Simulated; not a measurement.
# How long does CCSDT(Q) take for CAlO?

CAlO has 3 atoms, and is taken here as neutral and with spin multiplicity 2. A run at the CCSDT(Q)/cc-pVTZ level (94 basis functions) took 56 s, on one NVIDIA H100 GPU and 2 threads of an AMD EPYC 7R13 (Zen 3).

Neighbour distances: Al–C 1.85 Å, C–O 1.16 Å. Single points, computed with an electronic-structure code.

| Method | Basis | Energy (hartree) | Correlation energy (hartree) | Wall time | Hardware | Notes |
| --- | --- | --- | --- | --- | --- | --- |
| LDA | cc-pVTZ (94 functions) | −353.79939 | – | 3.0 s | 1 × NVIDIA H100 + 2 threads, AMD EPYC 7R13 (Zen 3) | unrestricted |
| PBE | cc-pVTZ (94 functions) | −355.47513 | – | 5.5 s | 1 × NVIDIA H100 + 2 threads, AMD EPYC 7R13 (Zen 3) | unrestricted |
| r²SCAN | cc-pVTZ (94 functions) | −355.64546 | – | 8.0 s | 1 × NVIDIA H100 + 2 threads, AMD EPYC 7R13 (Zen 3) | unrestricted |
| HF | cc-pVTZ (94 functions) | −354.64085 | – | 4.3 s | 1 thread, AMD EPYC 7R13 (Zen 3) | unrestricted |
| B3LYP | cc-pVTZ (94 functions) | −355.75552 | – | 1.3 s | 1 × NVIDIA H100 + 2 threads, AMD EPYC 7R13 (Zen 3) | unrestricted |
| PBE0 | cc-pVTZ (94 functions) | −355.49066 | – | 1.7 s | 1 × NVIDIA H100 + 2 threads, AMD EPYC 7R13 (Zen 3) | unrestricted |
| ωB97M-V | cc-pVTZ (94 functions) | −355.69240 | – | 2.1 s | 1 × NVIDIA H100 + 2 threads, AMD EPYC 7R13 (Zen 3) | unrestricted |
| B2PLYP | cc-pVTZ (94 functions) | −355.54156 | – | 1.7 s | 1 × NVIDIA H100 + 2 threads, AMD EPYC 7R13 (Zen 3) | 7 frozen orbitals; unrestricted |
| MP2 | 6-31G (31 functions) | −354.73459 | −0.23646 | 0.96 s | 1 thread, Arm Neoverse V2 | 7 frozen orbitals; restricted open-shell; also forces |
| RPA@PBE | cc-pVTZ (94 functions) | −355.28114 | −0.67099 | 4.3 s | 1 × NVIDIA H100 + 2 threads, AMD EPYC 7R13 (Zen 3) | 7 frozen orbitals; unrestricted |
| MRCISD+Q(9,7) | 6-31G (31 functions) | −354.75307 | – | 4.8 s | 1 thread, Arm Neoverse V2 | frozen core; restricted open-shell |
| CCSD(T) | cc-pVTZ (94 functions) | −355.08668 | −0.44581 | 15 s | 1 × NVIDIA H100 + 2 threads, AMD EPYC 7R13 (Zen 3) | 7 frozen orbitals; unrestricted |
| CCSD(T) | def2-QZVPP (184 functions) | −355.12590 | −0.47146 | 68 s | 4 threads, Arm Neoverse V1 | 7 frozen orbitals; unrestricted |
| CCSDT(Q) | cc-pVTZ (94 functions) | −355.08902 | −0.44816 | 56 s | 1 × NVIDIA H100 + 2 threads, AMD EPYC 7R13 (Zen 3) | 7 frozen orbitals; unrestricted |

No ratio to PBE/cc-pVTZ is drawn for the higher levels, because of different hardware or settings or searches for a lower state. ⟨S²⟩ of the unrestricted determinant reaches 1.02, against 0.75 for a pure spin state. CCSDT(Q)/cc-pVTZ lies 2.34 millihartree below CCSD(T)/cc-pVTZ. The T1 diagnostic reaches 0.063, so coupled cluster is less dependable here than usual.

The CCSDT(Q)/cc-pVTZ run was launched with `dft run in.yaml --threads 2 --pin off --events-out ev --progress --plain --max-ram 15360MiB --backend cuda --devices 0, --max-vram 18GiB`.

Times are wall-clock times, each measured once on a shared host, where other jobs can slow it. Other jobs may have used the GPU too. The program was a development build of December 2026, and later builds may differ in speed. Unless noted, its times include a search for a lower state from other starts. The results hold for the settings shown, and need not be converged.
